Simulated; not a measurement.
# C3H10CuPS: results and run times by method

C3H10CuPS has 16 atoms, and is taken here as neutral and with spin multiplicity 1. A run at the CCSD(T)/def2-SVP level (159 basis functions) needed 38 s, on 4 threads of an Arm Neoverse V2, building on an earlier run.

Neighbour distances include: Cu–S 2.23 Å, Cu–P 2.82 Å, P–S 2.01 Å, C–P 1.82 Å. Single points, computed with an electronic-structure code. Settings: no search from other starts. Each one ran with 4 threads of an Arm Neoverse V2.

| Method | Basis | Energy (hartree) | Correlation energy (hartree) | HOMO–LUMO gap (eV) | Dipole (D) | Wall time | Notes |
| --- | --- | --- | --- | --- | --- | --- | --- |
| BLYP-D4 | def2-TZVP (272 functions) | −2500.58251 | – | 3.94 | – | 3.8 s | started from an earlier run |
| PBE-D4 | def2-TZVP (272 functions) | −2499.81162 | – | 3.92 | 6.91 | 4.6 s | started from an earlier run; also forces |
| r²SCAN-D4 | def2-TZVP (272 functions) | −2500.40802 | – | 4.26 | – | 8.0 s | started from an earlier run |
| HF | STO-3G (61 functions) | −2468.35747 | – | 6.84 | – | 0.65 s |  |
| B3LYP-D4 | def2-TZVP (272 functions) | −2500.65640 | – | 5.53 | – | 6.5 s | started from an earlier run |
| PBE0-D4 | def2-TZVP (272 functions) | −2499.88842 | – | 5.96 | – | 7.5 s | started from an earlier run |
| r²SCANh-D4 | def2-TZVP (272 functions) | −2500.37632 | – | 5.07 | – | 11 s | started from an earlier run |
| MP2 | def2-TZVP (272 functions) | −2498.03932 | −1.31457 | – | – | 7.0 s | 22 frozen orbitals; started from an earlier run |
| CCSD(T) | def2-SVP (159 functions) | −2497.20668 | −1.10732 | – | – | 38 s | 22 frozen orbitals; started from an earlier run |

No ratio to PBE-D4/def2-TZVP is drawn for the higher levels, since the runs differ in settings.

The CCSD(T)/def2-SVP run was launched with `dft run in.yaml --threads 4 --pin off --events-out ev --progress --plain --max-ram 4787MiB`.

Times are wall-clock times, each measured once on a host shared with other jobs, which makes it rough. The program was a development build of December 2026, and later builds may differ in speed. The results hold for the settings shown, and need not be converged.
